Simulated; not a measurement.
# The cost of calculations on GeSiH5OF

GeSiH5OF has 9 atoms, and is taken here as neutral and with spin multiplicity 1. A run at the r²SCAN-D4/def2-SVP level (103 basis functions) needed 1.6 s, on 1 thread of an Intel Xeon 6975P-C (Granite Rapids). Every run below took under ten seconds.

Neighbour distances include: Ge–F 1.86 Å, Si–O 1.65 Å, Ge–H 1.68 Å, Si–H 1.46 Å. No bond of normal length joins GeHF and SiH4O, which come within 2.20 Å. Single points, computed with an electronic-structure code. Each one ran with 1 thread of an Intel Xeon 6975P-C (Granite Rapids).
- r²SCAN-D4 (def2-SVP, 103 functions; no search from other starts): 1.6 s; energy −2543.99670 hartree, HOMO–LUMO gap 3.69 eV
- HF (STO-3G, 42 functions): 0.24 s; energy −2512.09510 hartree

No cost ratio is given, since the runs differ in settings.

The r²SCAN-D4/def2-SVP run was launched with `dft run input.yaml --threads 1 --pin off --max-ram 2610MiB --events-out events.jsonl --progress --plain --runs-dir runs`.

Times are wall-clock times, each measured once on a shared host, where other jobs can slow it. The times of the program are those of a development build of December 2026. Unless noted, its times include a search for a lower state from other starts. The results hold for the settings shown, and need not be converged.
